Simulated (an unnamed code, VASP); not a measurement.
# How long does PBE0 take for LiPS3?

The system is a crystal of composition LiPS3. A run at the PBE0 level (10 atoms, 2×2×4 k mesh) needed 11 min in VASP, with 1 MPI rank on an AMD EPYC 9R45 (Zen 5).

Starting cell: 10 atoms, space group C2/m, edges of 6.570, 6.570 and 6.525 Å, angles of 119.5°, 119.5° and 64.5°, 20.67 Å³ per atom. Relaxations of cell and atoms, computed with the unnamed code. Settings: no spin polarisation.
- LDA (plane waves to 420 eV with PAW (an earlier set); 4×4×4 mesh): relaxed volume 18.71 Å³/atom, gap 1.66 eV
- PBE (plane waves to 420 eV with PAW (an earlier set); 4×4×4 mesh): relaxed volume 22.17 Å³/atom, gap 1.76 eV
- r²SCAN (plane waves to 500 eV with PAW (an earlier set); 4×4×4 mesh): relaxed volume 21.24 Å³/atom, gap 2.12 eV
- r²SCAN (plane waves to 500 eV with PAW; 6×6×6 mesh): relaxed volume 21.24 Å³/atom, gap 2.12 eV

No ratio to PBE is drawn for r²SCAN (4×4×4 mesh) or r²SCAN (6×6×6 mesh), since the runs differ in hardware or settings.

Another cell: 10 atoms, space group C2/m, edges of 6.633, 6.633 and 6.603 Å, angles of 119.7°, 119.7° and 64.4°, 21.24 Å³ per atom. Single points with forces and stress, run with VASP 6.6.1. Settings: plane waves to 520 eV with PAW (Li_sv, P, S); no spin polarisation.
- r²SCAN (4×4×4 mesh): 18 min with 1 MPI rank on an Intel Xeon Platinum 8259CL (Cascade Lake); gap 2.12 eV, largest force 0.117 eV/Å
- PBE0 (2×2×4 mesh; PRECFOCK = Fast; also fields on a grid): 11 min with 1 MPI rank on an AMD EPYC 9R45 (Zen 5); gap 3.63 eV, largest force 0.533 eV/Å

No cost ratio is given, since the runs differ in hardware and settings. The times of r²SCAN and PBE0 include a first step with PBE, which took 3.1 min and 46 s.

Each step of the PBE0 run was launched with `mpirun -np 1 vasp_std > vasp.out`.

Each time is the wall time of a single run on a host shared with other jobs, which makes it rough. Gaps are read on the k mesh, which can miss the band edges. Results belong to these settings; their convergence is not shown here.
